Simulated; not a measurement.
# How long does r²SCAN take for Si3H6O?

Si3H6O has 10 atoms, and is taken here as neutral and with spin multiplicity 1. A run at the r²SCAN-D4/def2-SVP level (98 basis functions) took 5.4 s, on 2 threads of an AMD EPYC (Zen 3). Every run below took under ten seconds.

Neighbour distances: Si–Si 2.18 Å, Si–O 1.59 to 1.67 Å, Si–H 1.46 to 1.48 Å. No bond of normal length joins Si3H4O, H and H, which come within 0.78 Å. Single points, run with an electronic-structure code. Each one ran with 2 threads of an AMD EPYC (Zen 3).

| Method | Basis | Energy (hartree) | Wall time | Notes |
| --- | --- | --- | --- | --- |
| r²SCAN-D4 | def2-SVP (98 functions) | −946.75849 | 5.4 s | no search from other starts |
| HF | STO-3G (38 functions) | −933.93669 | 0.82 s |  |

No cost ratio is given, since the runs differ in settings.

The r²SCAN-D4/def2-SVP run was launched with `dft run input.yaml --threads 2 --pin off --max-ram 4350MiB --events-out events.jsonl --progress --plain --runs-dir runs`.

Times are wall-clock times, each measured once on a host shared with other jobs, which makes it rough. The program was a development build of December 2026, and later builds may differ in speed. Unless noted, its times include a search for a lower state from other starts. Results belong to these settings; their convergence is not shown here.
